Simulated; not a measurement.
# K2PtTe2: results and run times by method

The system is a crystal of composition K2PtTe2. A relaxation of cell and atoms at the r²SCAN+rVV10 level (10 atoms, 4×4×4 k mesh) needed 3.3 min, on 4 threads of an Arm Neoverse V1. Every run below took under five minutes.

Starting cell: 10 atoms, space group Cmcm, edges of 7.781, 7.781 and 5.941 Å, angles of 90°, 90° and 116.7°, 32.14 Å³ per atom. Relaxation of cell and atoms, computed with an electronic-structure code. Settings: plane waves to 500 eV with PAW; a 4×4×4 k mesh; no spin polarisation. r²SCAN+rVV10 took 3.3 min on 4 threads of an Arm Neoverse V1. Result: relaxed volume 32.03 Å³/atom, gap 0.12 eV.

Starting cell: 10 atoms, space group Cmcm, edges of 8.322, 8.322 and 6.321 Å, angles of 90°, 90° and 131.7°, 32.66 Å³ per atom. Relaxation of cell and atoms, run with an electronic-structure code. Settings: plane waves to 420 eV with PAW; a 4×4×4 k mesh; no spin polarisation. PBEsol took 3.0 min on 4 threads of an Arm Neoverse V1. Result: relaxed volume 32.14 Å³/atom, gap 0.18 eV.

The r²SCAN+rVV10 run was launched with `dft run input.yaml --threads 4 --pin off --max-ram 4608MiB --backend cpu --events-out ev --progress --plain --runs-dir out`.

Each time is the wall time of a single run on a shared host, where other jobs can slow it. The program was a development build of December 2026, and later builds may differ in speed. Gaps are read on the k mesh, which can miss the band edges. Results belong to these settings; their convergence is not shown here.
